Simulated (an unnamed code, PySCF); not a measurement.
Timings for C4H7BF2: CCSD(T) and more

C4H7BF2 (SMILES C=C(C)CB(F)F) has 14 atoms, and is taken here as neutral and with spin multiplicity 1. A run at the CCSD(T)/def2-SVP level (133 basis functions) needed 23 s in the unnamed code, on 4 threads of an Arm Neoverse V1.

Neighbour distances: B–F 1.32 Å, C–C 1.32 to 1.52 Å, B–C 1.58 Å, C–H 1.08 to 1.09 Å. NMR calculations, computed with PySCF 2.14.0 (with in-house routines). Settings: density fitting.

Method  Basis                     Mean C shielding (ppm)  Mean H shielding (ppm)  HOMO–LUMO gap (eV)  Notes
PBE     cc-pVDZ (133 functions)   119.8                   28.97                   5.07
PBE0    6-311G** (168 functions)  111.0                   29.14                   7.21                continuum solvent, dimethylsulfoxide
WP04    pcSseg-1 (154 functions)  95.4                    29.25                   6.22

No ratio to PBE/cc-pVDZ is drawn for PBE0/6-311G** or WP04/pcSseg-1, since the runs differ in hardware or settings.

Another geometry was used too. Neighbour distances: B–F 1.32 to 1.33 Å, C–C 1.34 to 1.52 Å, B–C 1.57 Å, C–H 1.09 to 1.10 Å. Single points, computed with the unnamed code. Hardware for each run: 4 threads of an Arm Neoverse V1.

Method   Basis                       Energy (hartree)  Correlation energy (hartree)  Wall time  Notes
MP2      def2-TZVPP (315 functions)  −380.64696        −1.25853                      6.9 s      7 frozen orbitals
CCSD(T)  def2-SVP (133 functions)    −380.02229        −1.08137                      23 s       7 frozen orbitals

No cost ratio is given, since the runs differ in settings.

Neighbour distances: B–F 1.32 Å, C–C 1.32 to 1.52 Å, B–C 1.58 Å, C–H 1.08 to 1.09 Å. Single point, run with the unnamed code. Settings: def2-SVP (133 functions); no search from other starts. r²SCAN-D4 took 1.5 s on 4 threads of an Arm Neoverse V1. Result: energy −380.80244 hartree.

The CCSD(T)/def2-SVP run was launched with:
    dft run input.yaml --threads 4 --pin off --max-ram 7830MiB --events-out events.jsonl --progress --plain --runs-dir runs

Times are wall-clock times, each measured once on a host shared with other jobs, which makes it rough. The unnamed code was a development build of December 2026, and later builds may differ in speed. Unless noted, its times include a search for a lower state from other starts. Results belong to these settings; their convergence is not shown here.
